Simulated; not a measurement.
# How long does r²SCAN take for CH2CuFO?

CH2CuFO (SMILES FC[O][Cu]) has 6 atoms, and is taken here as neutral and with spin multiplicity 1. A run at the r²SCAN-D4/def2-SVP level (83 basis functions) needed 5.7 s, on 1 thread of an AMD EPYC (Zen 3).

Neighbour distances: Cu–O 1.81 Å, C–F 1.42 Å, C–O 1.33 Å, C–H 1.10 Å. Single points, computed with an electronic-structure code. Hardware for each run: 1 thread of an AMD EPYC (Zen 3).
- r²SCAN-D4 (def2-SVP, 83 functions; no search from other starts): 5.7 s; energy −1854.34980 hartree
- HF (STO-3G, 35 functions): 8.7 s; energy −1830.78682 hartree

No cost ratio is given, since the runs differ in settings.

The r²SCAN-D4/def2-SVP run was launched with `dft run input.yaml --threads 1 --pin off --max-ram 2610MiB --events-out events.jsonl --progress --plain --runs-dir runs`.

Each time is the wall time of a single run on a host shared with other jobs, which makes it rough. The program was a development build of December 2026, and later builds may differ in speed. Unless noted, its times include a search for a lower state from other starts. Results belong to these settings; their convergence is not shown here.
